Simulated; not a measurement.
# The cost of calculations on Ge3H

Ge3H has 4 atoms, and is taken here with a charge of +1 and with spin multiplicity 1. A run at the PBE0-D4/def2-TZVP level (150 basis functions) took 2.1 s, on 4 threads of an Arm Neoverse V2, building on an earlier run.

Neighbour distances: Ge–Ge 2.45 to 2.56 Å, Ge–H 1.75 Å. Single points, run with an electronic-structure code. Settings: def2-TZVP (150 functions); no search from other starts; started from an earlier run. Each run used 4 threads of an Arm Neoverse V2.

| Method | Energy (hartree) | HOMO–LUMO gap (eV) | Wall time |
| --- | --- | --- | --- |
| PBE-D4 | −6230.36660 | 0.23 | 1.2 s |
| r²SCAN-D4 | −6231.25509 | 0.43 | 3.3 s |
| PBE0-D4 | −6230.50596 | 1.78 | 2.1 s |

No ratio to PBE-D4 is drawn for r²SCAN-D4 or PBE0-D4, because of a start from an earlier run.

The PBE0-D4 run was launched with `dft run in.yaml --threads 4 --pin off --events-out ev --progress --plain --max-ram 3916MiB`.

Times are wall-clock times, each measured once on a shared host, where other jobs can slow it. The times of the program are those of a development build of December 2026. Results belong to these settings; their convergence is not shown here.
